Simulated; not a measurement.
# C34H16F6: results and run times by method

C34H16F6 (SMILES FC(F)(F)C#Cc1ccc(C#Cc2ccc(C#Cc3ccc(C#Cc4ccc(C(F)(F)F)cc4)cc3)cc2)cc1) has 56 atoms, and is taken here as neutral and with spin multiplicity 3, which need not be its ground state. A run at the PBE0-D4/def2-SVP level (640 basis functions) finished in 33 s, on one NVIDIA H100 GPU and 2 threads of an AMD EPYC 7R13 (Zen 3). Every run below took under a minute.

Neighbour distances: C–F 1.35 to 1.36 Å, C–C 1.23 to 1.51 Å, C–H 1.10 Å. Single points, computed with an electronic-structure code. Settings: def2-SVP (640 functions); unrestricted; no search from other starts; density fitting. Each run used one NVIDIA H100 GPU and 2 threads of an AMD EPYC 7R13 (Zen 3).
- PBE-D4 (started from an earlier run): 29 s; energy −1900.56370 hartree
- PBE0-D4: 33 s; energy −1900.61334 hartree

No ratio is drawn from the two times, since the runs differ in settings. A busy host probably lengthened the run of PBE-D4.

The PBE0-D4 run was launched with `dft run in.yaml --threads 2 --pin off --events-out ev --progress --plain --max-ram 32768MiB --backend cuda --devices 0, --max-vram 18GiB`.

Each time is the wall time of a single run on a host shared with other jobs, which makes it rough. Other jobs may have used the GPU too. The program was a development build of December 2026, and later builds may differ in speed. The results hold for the settings shown, and need not be converged.
